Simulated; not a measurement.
# Timings for C2H7N: r²SCAN, CCSD(T) and more

C2H7N (SMILES [CH2]C[NH3+]) has 10 atoms, and is taken here with a charge of +1 and with spin multiplicity 2. A run at the CCSD(T)/def2-SVP level (77 basis functions) finished in 30 s, on 1 thread of an AMD EPYC (Zen 3). Every run below took under a minute.

Neighbour distances: C–N 1.54 Å, C–C 1.48 Å, N–H 1.03 Å, C–H 1.09 to 1.10 Å. Single points, computed with an electronic-structure code. Settings: unrestricted. Hardware for each run: 1 thread of an AMD EPYC (Zen 3).

| Method | Basis | Energy (hartree) | Correlation energy (hartree) | Wall time | Notes |
| --- | --- | --- | --- | --- | --- |
| PBE0 | def2-TZVPD (174 functions) | −134.74940 | – | 21 s | also forces |
| MP2 | def2-TZVPP (191 functions) | −134.57069 | −0.52978 | 14 s | 3 frozen orbitals |
| CCSD(T) | def2-SVP (77 functions) | −134.37892 | −0.48927 | 30 s | 3 frozen orbitals |

No ratio to PBE0/def2-TZVPD is drawn for MP2/def2-TZVPP or CCSD(T)/def2-SVP, since the runs differ in settings.

Another geometry was used too. Neighbour distances: C–N 1.52 Å, C–C 1.46 Å, N–H 1.03 Å, C–H 1.07 to 1.10 Å. Single point, run with an electronic-structure code. Settings: def2-SVP (77 functions); unrestricted; no search from other starts. r²SCAN-D4 took 6.9 s on 1 thread of an AMD EPYC (Zen 3). Result: energy −134.67913 hartree.

The CCSD(T)/def2-SVP run was launched with `dft run input.yaml --threads 1 --pin off --max-ram 2610MiB --events-out events.jsonl --progress --plain --runs-dir runs`.

Times are wall-clock times, each measured once on a host shared with other jobs, which makes it rough. The program was a development build of December 2026, and later builds may differ in speed. Unless noted, its times include a search for a lower state from other starts. Results belong to these settings; their convergence is not shown here.
